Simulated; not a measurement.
# The cost of calculations on Zn31AlS31

The system is a supercell of composition Zn31AlS31. A run at the r²SCAN level (63 atoms, 1×1×1 shifted k mesh) needed 10 s, on one NVIDIA GB300 GPU and 8 threads of an Arm Neoverse V2. Every run below took under a minute.

Cell: 63 atoms, edges of 10.713 Å, angles of 90°, 19.51 Å³ per atom. Single point with forces, populations and analysis of states, computed with an electronic-structure code. Settings: plane waves to 500 eV with PAW; a 1×1×1 shifted k mesh; spin-polarised; symmetry off. r²SCAN took 10 s on one NVIDIA GB300 GPU and 8 threads of an Arm Neoverse V2. Result: gap 0.71 eV, largest force 0.171 eV/Å, net moment 1.00 μB.

Starting cell: 63 atoms, edges of 10.713 Å, angles of 90°, 19.51 Å³ per atom. Its atoms' positions may differ from those above. Relaxation of the atoms, computed with an electronic-structure code. Further output: populations. Settings: plane waves to 420 eV with PAW; a 1×1×1 shifted k mesh; spin-polarised; symmetry off. PBEsol took 25 s on one NVIDIA GB300 GPU and 8 threads of an Arm Neoverse V2. Result: gap 0.32 eV, net moment 1.00 μB.

The r²SCAN run was launched with `dft run in.yaml --threads 8 --pin off --max-ram 118750MiB --runs-dir r --events-out ev --progress --plain --backend cuda --devices 0,`.

Times are wall-clock times, each measured once on a host shared with other jobs, which makes it rough. Other jobs may have used the GPU too. The times of the program are those of a development build of December 2026. With spin, its times can include a search for a lower state. Gaps lie between the cell's highest filled and lowest empty level on the k mesh. Results belong to these settings; their convergence is not shown here.
